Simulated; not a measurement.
# How long does r²SCAN take for C2H7BeS?

C2H7BeS (SMILES [BeH][CH2]C[SH2+]) has 11 atoms, and is taken here with a charge of +1 and with spin multiplicity 1. A run at the r²SCAN-D4/def2-SVP level (90 basis functions) took 2.6 s, on 2 threads of an Intel Xeon at 2.5 GHz (Skylake/Cascade Lake). Every run below took under ten seconds.

Neighbour distances include: C–S 1.96 Å, C–C 1.47 Å, Be–C 1.78 Å, S–H 1.35 Å. Single points, run with an electronic-structure code. Each one ran with 2 threads of an Intel Xeon at 2.5 GHz (Skylake/Cascade Lake).
- r²SCAN-D4 (def2-SVP, 90 functions; no search from other starts): 2.6 s; energy −492.76026 hartree
- HF (STO-3G, 31 functions): 0.35 s; energy −486.28441 hartree

No cost ratio is given, since the runs differ in settings.

The r²SCAN-D4/def2-SVP run was launched with `dft run input.yaml --threads 2 --pin off --max-ram 4350MiB --events-out events.jsonl --progress --plain --runs-dir runs`.

Each time is the wall time of a single run on a shared host, where other jobs can slow it. The program was a development build of December 2026, and later builds may differ in speed. Unless noted, its times include a search for a lower state from other starts. Results belong to these settings; their convergence is not shown here.
